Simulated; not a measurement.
# CH5GeSi: results and run times by method

CH5GeSi has 8 atoms, and is taken here as neutral and with spin multiplicity 2. A run at the B3LYP/def2-SVP level (89 basis functions) needed 5.7 s, on 1 thread of an Arm Neoverse V2. Every run below took under ten seconds.

Neighbour distances include: Ge–Si 2.34 Å, Ge–C 2.02 Å, Si–C 1.90 Å, Ge–H 1.56 Å. Single points, computed with an electronic-structure code. Settings: def2-SVP (89 functions); unrestricted. Hardware for each run: 1 thread of an Arm Neoverse V2.
- PBE: 4.2 s; energy −2406.62350 hartree
- B3LYP: 5.7 s; energy −2407.21446 hartree

No cost ratio is given, because of searches for a lower state.

Another geometry was used too. Neighbour distances include: Ge–Si 2.59 Å, Ge–C 2.08 Å, Si–C 1.86 Å, Ge–H 1.63 Å. Single point, computed with an electronic-structure code. Settings: def2-SVP (89 functions); unrestricted; no search from other starts. r²SCAN-D4 took 3.3 s on 2 threads of an Arm Neoverse V1. Result: energy −2407.08681 hartree.

The B3LYP run was launched with `dft run run.yaml --threads 1 --pin off --max-ram 3480MiB --events-out events.jsonl --progress --plain --runs-dir runs`.

Each time is the wall time of a single run on a host shared with other jobs, which makes it rough. The program was a development build of December 2026, and later builds may differ in speed. Unless noted, its times include a search for a lower state from other starts. The results hold for the settings shown, and need not be converged.
